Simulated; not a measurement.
# The cost of calculations on CHGe

CHGe has 3 atoms, and is taken here as neutral and with spin multiplicity 2. A run at the CCSDT(Q)/cc-pVDZ level (46 basis functions) needed 22 s, on 1 thread of an Arm Neoverse V2. Every run below took under five minutes.

Neighbour distances: Ge–C 1.99 Å, C–H 1.10 Å. Single points, computed with an electronic-structure code.

| Method | Basis | Energy (hartree) | Correlation energy (hartree) | Wall time | Hardware | Notes |
| --- | --- | --- | --- | --- | --- | --- |
| PBE | cc-pVDZ (46 functions) | −2115.16315 | – | 6.5 s | 1 thread, Arm Neoverse V2 | unrestricted |
| r²SCAN | cc-pVDZ (46 functions) | −2115.48939 | – | 18 s | 1 thread, Arm Neoverse V2 | unrestricted |
| HF | cc-pVDZ (46 functions) | −2113.67184 | – | 3.6 s | 1 thread, Arm Neoverse V2 | unrestricted |
| B3LYP | cc-pVDZ (46 functions) | −2115.57523 | – | 7.0 s | 1 thread, Arm Neoverse V2 | unrestricted |
| PBE0 | cc-pVDZ (46 functions) | −2115.21138 | – | 3.6 s | 1 thread, Arm Neoverse V2 | unrestricted |
| ωB97M-V | cc-pVDZ (46 functions) | −2115.38971 | – | 37 s | 1 thread, Arm Neoverse V2 | unrestricted |
| B2PLYP | cc-pVDZ (46 functions) | −2115.06277 | – | 13 s | 1 thread, Arm Neoverse V2 | 15 frozen orbitals; unrestricted |
| RPA@PBE | cc-pVDZ (46 functions) | −2113.96213 | −0.35337 | 12 s | 1 thread, Arm Neoverse V2 | 15 frozen orbitals; unrestricted |
| CCSD(T) | cc-pVDZ (46 functions) | −2113.87251 | −0.23896 | 8.0 s | 1 thread, Arm Neoverse V2 | 15 frozen orbitals; restricted open-shell |
| CCSD(T) | def2-TZVPP (93 functions) | −2113.95183 | −0.27575 | 43 s | 1 thread, AMD EPYC 7R13 (Zen 3) | 15 frozen orbitals; restricted open-shell |
| CCSDT(Q) | cc-pVDZ (46 functions) | −2113.87572 | −0.24217 | 22 s | 1 thread, Arm Neoverse V2 | 15 frozen orbitals; restricted open-shell |

No ratio to PBE/cc-pVDZ is drawn for the higher levels, because of different hardware or settings or searches for a lower state. ⟨S²⟩ of the unrestricted determinant reaches 1.59, against 0.75 for a pure spin state. CCSDT(Q)/cc-pVDZ lies 3.21 millihartree below CCSD(T)/cc-pVDZ. The T1 diagnostic reaches 0.061, so coupled cluster is less dependable here than usual.

Neighbour distances at the start: Ge–C 1.77 Å, C–H 1.08 Å. Geometry optimisations, computed with an electronic-structure code. Settings: def2-TZVPP (93 functions); unrestricted.

| Method | Energy (hartree) | Correlation energy (hartree) | Dipole (D) | Wall time | Hardware | Notes |
| --- | --- | --- | --- | --- | --- | --- |
| PBE-D4 | −2115.22942 | – | 0.13 | 17 s | 2 threads, Intel Xeon at 2.5 GHz (Skylake/Cascade Lake) |  |
| r²SCAN-D4 | −2115.55830 | – | 0.01 | 40 s | 2 threads, Intel Xeon at 2.5 GHz (Skylake/Cascade Lake) |  |
| B3LYP-D4 | −2115.64542 | – | 0.22 | 20 s | 2 threads, Intel Xeon at 2.5 GHz (Skylake/Cascade Lake) |  |
| B2PLYP | −2115.19022 | – | – | 44 s | 2 threads, Intel Xeon at 2.5 GHz (Skylake/Cascade Lake) | 10 frozen orbitals |
| MP2 | −2114.05521 | −0.33944 | – | 2.0 min | 1 thread, Intel Xeon at 2.5 GHz (Skylake/Cascade Lake) | 10 frozen orbitals |

No ratio to PBE-D4 is drawn for the higher levels, because of different hardware or settings or possibly different numbers of steps. ⟨S²⟩ of the unrestricted determinant reaches 1.07, against 0.75 for a pure spin state.

The CCSDT(Q)/cc-pVDZ run was launched with `dft run in.yaml --threads 1 --pin off --events-out ev --progress --plain --max-ram 2393MiB`.

Each time is the wall time of a single run on a host shared with other jobs, which makes it rough. The times of the program are those of a development build of December 2026. Unless noted, its times include a search for a lower state from other starts. The results hold for the settings shown, and need not be converged.
